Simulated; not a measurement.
# C2HMg: results and run times by method

C2HMg (SMILES [C]#[C][MgH]) has 4 atoms, and is taken here as neutral and with spin multiplicity 2. A run at the CCSD(T)/def2-TZVPP level (108 basis functions) finished in 31 s, on 2 threads of an Arm Neoverse V2.

Neighbour distances: Mg–C 2.02 Å, C–C 1.23 Å, Mg–H 1.69 Å. Single points, computed with an electronic-structure code. Settings: def2-TZVPP (108 functions); unrestricted. Each one ran with 2 threads of an Arm Neoverse V2.
- PBE-D4: 2.3 s; energy −276.50088 hartree
- r²SCAN-D4: 4.3 s; energy −276.65493 hartree
- B3LYP-D4: 3.7 s; energy −276.75496 hartree
- PBE0-D4: 3.4 s; energy −276.52043 hartree
- ωB97M-V: 18 s; energy −276.68413 hartree
- CCSD(T) (3 frozen orbitals): 31 s; energy −276.30041 hartree, correlation energy −0.50088 hartree

No ratio to PBE-D4 is drawn for the higher levels, because of different settings or searches for a lower state. ⟨S²⟩ of the unrestricted determinant reaches 1.15, against 0.75 for a pure spin state. The T1 diagnostic reaches 0.050, so coupled cluster is less dependable here than usual.

The CCSD(T) run was launched with `dft run in.yaml --threads 2 --pin off --events-out ev --progress --plain --max-ram 4352MiB`.

Each time is the wall time of a single run on a host shared with other jobs, which makes it rough. The times of the program are those of a development build of December 2026. Unless noted, its times include a search for a lower state from other starts. The results hold for the settings shown, and need not be converged.
